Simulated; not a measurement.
# The cost of calculations on AuF3

The system is a periodic cell of composition AuF3. A relaxation of cell and atoms at the r²SCAN level (24 atoms, 6×6×2 k mesh) took 3.3 min, on 4 threads of an Intel Xeon Platinum 8488C (Sapphire Rapids). Every run below took under ten minutes.

Starting cell: 24 atoms, space group P6_122, edges of 5.348, 5.348 and 16.712 Å, angles of 90°, 90° and 120°, 17.25 Å³ per atom. Relaxations of cell and atoms, run with an electronic-structure code. Settings: a 6×6×2 k mesh; no spin polarisation.

| Method | Basis | Relaxed volume (Å³/atom) | Gap (eV) | Wall time | Hardware |
| --- | --- | --- | --- | --- | --- |
| PBE | PAW, 420 eV | 17.59 | 1.77 | 9.3 min | 1 thread, Arm Neoverse V2 |
| r²SCAN | PAW, 500 eV | 15.58 | 2.14 | 3.3 min | 4 threads, Intel Xeon Platinum 8488C (Sapphire Rapids) |

No cost ratio is given, since the runs differ in hardware and settings.

The r²SCAN run was launched with `dft run input.yaml --threads 4 --pin off --max-ram 8192MiB --backend cpu --events-out ev --progress --plain --runs-dir out`.

Each time is the wall time of a single run on a host shared with other jobs, which makes it rough. The times of the program are those of a development build of December 2026. Gaps are read on the k mesh, which can miss the band edges. Results belong to these settings; their convergence is not shown here.
